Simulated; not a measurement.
# Timings for MgGa63O95: PBE, HSE06 and more

The system is a supercell of composition MgGa63O95. A run at the HSE06 level (159 atoms, 1×1×1 k mesh) needed 2.2 min, on one NVIDIA H100 GPU and 4 threads of an AMD EPYC 7R13 (Zen 3), building on an earlier run. Every run below took under five minutes.

Cell: 159 atoms, edges of 12.456, 12.333 and 11.754 Å, angles of 90°, 103.7° and 90°, 11.03 Å³ per atom. Single points with forces, computed with an electronic-structure code. Settings: a 1×1×1 k mesh; spin-polarised; total moment held. Each run used one NVIDIA H100 GPU and 4 threads of an AMD EPYC 7R13 (Zen 3).
- PBE (plane waves to 420 eV with PAW (an earlier set); started from an earlier run): 7.5 s; gap 0.66 eV, largest force 0.012 eV/Å, net moment 1.00 μB
- r²SCAN (plane waves to 500 eV with PAW (an earlier set)): 12 s; gap 1.16 eV, largest force 0.278 eV/Å, net moment 1.00 μB
- HSE06 (plane waves to 420 eV with PAW (an earlier set); started from an earlier run; also populations, field gradients and analysis of states): 2.2 min; gap 1.75 eV, largest force 0.373 eV/Å, net moment 1.00 μB

No ratio to PBE is drawn for r²SCAN or HSE06, since the runs differ in settings. From PBE to HSE06 the gap goes from 0.66 to 1.75 eV.

Times are wall-clock times, each measured once on a shared host, where other jobs can slow it. Other jobs may have used the GPU too. The times of the program are those of a development build of December 2026. With spin, its times can include a search for a lower state. Gaps lie between the cell's highest filled and lowest empty level on the k mesh. The results hold for the settings shown, and need not be converged.
